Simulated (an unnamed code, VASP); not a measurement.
# Al48O70: results and run times by method

The system is a supercell of composition Al48O70 with a charge of +2 per cell. A run at the HSE06 level (118 atoms, 1×1×1 shifted k mesh) needed 22 s in the unnamed code, on one NVIDIA GB200 GPU and 8 threads of an Arm Neoverse V2.

Cell: 118 atoms, edges of 9.548, 9.548 and 13.014 Å, angles of 90°, 90° and 120°, 8.71 Å³ per atom. Single point with forces, populations and analysis of states, computed with the unnamed code. Settings: plane waves to 420 eV with PAW; a 1×1×1 shifted k mesh; no spin polarisation; symmetry off. HSE06 took 22 s on one NVIDIA GB200 GPU and 8 threads of an Arm Neoverse V2. Result: gap 2.16 eV, largest force 0.363 eV/Å.

The cell is the same as above. Single point with forces and stress, run with VASP 6.6.1. Settings: plane waves to 520 eV with PAW (Al, O); a 1×1×1 shifted k mesh; no spin polarisation; symmetry off; PBEsol. Result: largest force 0.030 eV/Å.

The HSE06 run was launched with `dft run in.yaml --threads 8 --pin off --max-ram 118750MiB --runs-dir r --events-out ev --progress --plain --backend cuda --devices 0, --max-vram 170GiB`.

Each time is the wall time of a single run on a shared host, where other jobs can slow it. Other jobs may have used the GPU too. The unnamed code was a development build of December 2026, and later builds may differ in speed. Gaps lie between the cell's highest filled and lowest empty level on the k mesh. The 1×1×1 mesh is coarse, and a denser one would cost more. Results belong to these settings; their convergence is not shown here.
